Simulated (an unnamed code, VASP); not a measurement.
# Mo: results and run times by method

The system is a periodic cell of composition Mo. A relaxation of cell and atoms at the HSE06 level (1 atom, 6×6×5 k mesh) took 3.9 min in the unnamed code, on 2 threads of an Arm Neoverse V1.

Cell: 1 atom, edges of 2.825, 2.722 and 2.538 Å, angles of 89.4°, 92° and 122°, 16.54 Å³ per atom. Single points with forces and stress, computed with the unnamed code. Settings: no spin polarisation.

| Method | Basis | k mesh | Gap (eV) | Pressure (GPa) | Wall time | Hardware | Notes |
| --- | --- | --- | --- | --- | --- | --- | --- |
| PBE | PAW, 420 eV | 11×11×10 | none | 3.2 | 4.3 s | 1 thread, Intel Xeon at 2.3 GHz |  |
| r²SCAN | PAW, 500 eV | 6×7×6 | none | −1.2 | 3.8 s | 2 threads, Intel Xeon Platinum 8488C (Sapphire Rapids) | also DOS |
| r²SCAN0 | PAW, 500 eV | 6×6×5 | none | −2.5 | 48 s | 1 × NVIDIA H100 + 2 threads, AMD EPYC 7R13 (Zen 3) |  |
| r²SCAN50 | PAW, 500 eV | 6×6×5 | none | −6.5 | 53 s | 1 × NVIDIA H100 + 2 threads, AMD EPYC 7R13 (Zen 3) |  |
| r²SCANh | PAW, 500 eV | 6×6×5 | none | 0.0 | 8.4 s | 1 × NVIDIA H100 + 2 threads, AMD EPYC 7R13 (Zen 3) |  |

No ratio to PBE is drawn for the higher levels, since the runs differ in hardware and settings.

Starting cell: 1 atom, space group P6/mmm, edges of 2.736, 2.736 and 2.555 Å, angles of 90°, 90° and 120°, 16.56 Å³ per atom. Relaxations of cell and atoms, run with VASP 6.6.1. Settings: plane waves to 600 eV with PAW (Mo_sv); a 12×12×11 k mesh; no spin polarisation. Each one ran with 1 MPI rank on an Intel Xeon 6975P-C (Granite Rapids).

| Method | Relaxed volume (Å³/atom) | Gap (eV) |
| --- | --- | --- |
| PBEsol-D3(BJ) | 15.77 | none |
| r²SCAN | 16.58 | none |

The cell relaxes to 16.58 Å³ per atom with r²SCAN, against 15.77 with PBEsol-D3(BJ).

Starting cell: 1 atom, edges of 2.825, 2.722 and 2.538 Å, angles of 89.4°, 92° and 122°, 16.54 Å³ per atom. Relaxations of cell and atoms, computed with the unnamed code. Settings: plane waves to 420 eV with PAW; no spin polarisation. Hardware for each run: 2 threads of an Arm Neoverse V1.

| Method | k mesh | Relaxed volume (Å³/atom) | Gap (eV) | Wall time | Notes |
| --- | --- | --- | --- | --- | --- |
| PBEsol | 11×11×10 | 15.34 | none | 67 s | also fields on a grid |
| HSE06 | 6×6×5 | 15.33 | none | 3.9 min |  |

No cost ratio is given, since the runs differ in settings.

The HSE06 run was launched with `dft run input.yaml --threads 2 --pin off --max-ram 5632MiB --backend cpu --events-out ev --progress --plain --runs-dir out`.

Each time is the wall time of a single run on a shared host, where other jobs can slow it. Other jobs may have used the GPU too. The unnamed code was a development build of December 2026, and later builds may differ in speed. The 6×6×5 mesh is coarse, and a denser one would cost more. Results belong to these settings; their convergence is not shown here.
